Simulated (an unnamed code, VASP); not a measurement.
# The cost of calculations on Ag32Cl31

The system is a supercell of composition Ag32Cl31. A run at the HSE06 level (63 atoms, 1×1×1 shifted k mesh) needed 1.9 min in the unnamed code, on one NVIDIA GB300 GPU and 8 threads of an Arm Neoverse V2.

Cell: 63 atoms, edges of 10.895 Å, angles of 90°, 20.53 Å³ per atom. Single point with forces, populations and analysis of states, run with the unnamed code. Settings: plane waves to 420 eV with PAW; a 1×1×1 shifted k mesh; spin-polarised; symmetry off. HSE06 took 1.9 min on one NVIDIA GB300 GPU and 8 threads of an Arm Neoverse V2. Result: largest force 0.646 eV/Å.

At one k point in this cell, the results of HSE06 may be off. The forces show that the atoms are well away from equilibrium.

The cell is the same as above. Single point with forces, stress and populations, run with VASP 6.6.1. Settings: plane waves to 520 eV with PAW (Ag, Cl); a 1×1×1 shifted k mesh; spin-polarised; symmetry off; PBEsol. Result: pressure −0.8 GPa, largest force 0.093 eV/Å.

The HSE06 run was launched with `dft run in.yaml --threads 8 --pin off --max-ram 118750MiB --runs-dir r --events-out ev --progress --plain --backend cuda --devices 0,`.

Each time is the wall time of a single run on a shared host, where other jobs can slow it. Other jobs may have used the GPU too. The times of the unnamed code are those of a development build of December 2026. With spin, its times can include a search for a lower state. Results belong to these settings; their convergence is not shown here.
